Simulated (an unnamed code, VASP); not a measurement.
# Timings for CaTiBr6: r²SCAN

The system is a crystal of composition CaTiBr6. A relaxation of cell and atoms at the r²SCAN+rVV10 level (8 atoms, 4×4×4 k mesh) needed 87 s in the unnamed code, on 4 threads of an Intel Xeon Platinum 8375C (Ice Lake).

Starting cell: 8 atoms, space group R-3, edges of 7.104 Å, angles of 109.9°, 33.96 Å³ per atom. Relaxation of cell and atoms, computed with the unnamed code. Settings: plane waves to 500 eV with PAW; a 4×4×4 k mesh; no spin polarisation. r²SCAN+rVV10 took 87 s on 4 threads of an Intel Xeon Platinum 8375C (Ice Lake). Result: relaxed volume 32.20 Å³/atom, gap 1.56 eV.

The cell is the same as at the start above. Single point with forces and stress, computed with VASP 6.6.1. Settings: plane waves to 500 eV with PAW (Br, Ca_sv, Ti_sv); a 4×4×4 k mesh; no spin polarisation; PBEsol with 1 MPI rank on an Intel Xeon (Emerald Rapids). Result: gap 1.33 eV, pressure 0.1 GPa, largest force 0.028 eV/Å.

The r²SCAN+rVV10 run was launched with `dft run input.yaml --threads 4 --pin off --max-ram 4608MiB --backend cpu --events-out ev --progress --plain --runs-dir out`.

Times are wall-clock times, each measured once on a host shared with other jobs, which makes it rough. The times of the unnamed code are those of a development build of December 2026. Gaps are read on the k mesh, which can miss the band edges. Results belong to these settings; their convergence is not shown here.
